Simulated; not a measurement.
# CH4AlFSi: results and run times by method

CH4AlFSi has 8 atoms, and is taken here as neutral and with spin multiplicity 1. A run at the CCSD(T)/def2-TZVPP level (202 basis functions) took 17 s, on 2 threads of an AMD EPYC 9R45 (Zen 5). Every run below took under a minute.

Neighbour distances include: Si–F 1.62 Å, Si–C 1.84 Å, Al–C 2.02 Å, Si–H 1.49 Å. Single points, run with an electronic-structure code. Settings: def2-TZVPP (202 functions). Each run used 2 threads of an AMD EPYC 9R45 (Zen 5).

| Method | Energy (hartree) | Correlation energy (hartree) | HOMO–LUMO gap (eV) | Wall time | Notes |
| --- | --- | --- | --- | --- | --- |
| PBE-D4 | −671.96072 | – | – | 0.90 s |  |
| r²SCAN-D4 | −672.27310 | – | – | 1.6 s |  |
| B3LYP-D4 | −672.45734 | – | – | 1.1 s |  |
| PBE0-D4 | −672.01821 | – | 4.31 | 1.2 s |  |
| ωB97M-V | −672.31563 | – | – | 3.2 s |  |
| CCSD(T) | −671.27743 | −0.66319 | – | 17 s | 12 frozen orbitals |

At the same numerical settings on the same kind of machine, ωB97M-V took about 2.1 times as long as r²SCAN-D4, and CCSD(T) about 11 times.

The CCSD(T) run was launched with `dft run in.yaml --threads 2 --pin off --events-out ev --progress --plain --max-ram 4352MiB`.

Each time is the wall time of a single run on a shared host, where other jobs can slow it. The program was a development build of December 2026, and later builds may differ in speed. Unless noted, its times include a search for a lower state from other starts. The results hold for the settings shown, and need not be converged.
